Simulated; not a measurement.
# BSiNH6Se at 2 levels of theory: results, times and hardware

BSiNH6Se (SMILES [BH3-][NH2+][SiH]=[Se]) has 10 atoms, and is taken here as neutral and with spin multiplicity 1. A run at the r²SCAN-D4/def2-SVP level (108 basis functions) took 1.5 s, on 2 threads of an Intel Xeon at 2.7 GHz. Every run below took under ten seconds.

Neighbour distances include: Si–Se 2.10 Å, Si–N 1.79 Å, B–N 1.66 Å, Si–H 1.46 Å. Single points, computed with an electronic-structure code. Hardware for each run: 2 threads of an Intel Xeon at 2.7 GHz.
- r²SCAN-D4 (def2-SVP, 108 functions; no search from other starts): 1.5 s; energy −2773.76963 hartree
- HF (STO-3G, 43 functions): 0.27 s; energy −2740.77778 hartree

No cost ratio is given, since the runs differ in settings.

The r²SCAN-D4/def2-SVP run was launched with `dft run input.yaml --threads 2 --pin off --max-ram 4350MiB --events-out events.jsonl --progress --plain --runs-dir runs`.

Times are wall-clock times, each measured once on a host shared with other jobs, which makes it rough. The program was a development build of December 2026, and later builds may differ in speed. Unless noted, its times include a search for a lower state from other starts. The results hold for the settings shown, and need not be converged.
